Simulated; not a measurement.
# The cost of calculations on Ga13Al3As16

The system is a periodic cell of composition Ga13Al3As16. A run at the r²SCAN level (64 atoms, 1×1×1 shifted k mesh) took 10 s, on one NVIDIA H100 GPU and 4 threads of an AMD EPYC 7R13 (Zen 3). Every run below took under a minute.

Cell: 64 atoms, edges of 11.324 Å, angles of 90°, 22.69 Å³ per atom. Single point with forces, populations and analysis of states, run with an electronic-structure code. Settings: plane waves to 500 eV with PAW; a 1×1×1 shifted k mesh; no spin polarisation; symmetry off. r²SCAN took 10 s on one NVIDIA H100 GPU and 4 threads of an AMD EPYC 7R13 (Zen 3). Result: gap 1.90 eV, largest force 0.060 eV/Å.

Starting cell: 64 atoms, edges of 11.325 Å, angles of 90°, 22.70 Å³ per atom. Relaxation of the atoms and part of the cell, run with an electronic-structure code. Further output: populations and fields on a grid. Settings: plane waves to 420 eV with PAW; a 1×1×1 shifted k mesh; no spin polarisation; symmetry off. PBEsol took 12 s on one NVIDIA H100 GPU and 4 threads of an AMD EPYC 7R13 (Zen 3). Result: relaxed volume 22.69 Å³/atom, gap 1.42 eV.

The r²SCAN run was launched with `dft run in.yaml --threads 4 --pin off --max-ram 61750MiB --runs-dir r --events-out ev --progress --plain --backend cuda --devices 0, --max-vram 37GiB`.

Times are wall-clock times, each measured once on a host shared with other jobs, which makes it rough. Other jobs may have used the GPU too. The times of the program are those of a development build of December 2026. Gaps are read on the k mesh, which can miss the band edges. Results belong to these settings; their convergence is not shown here.
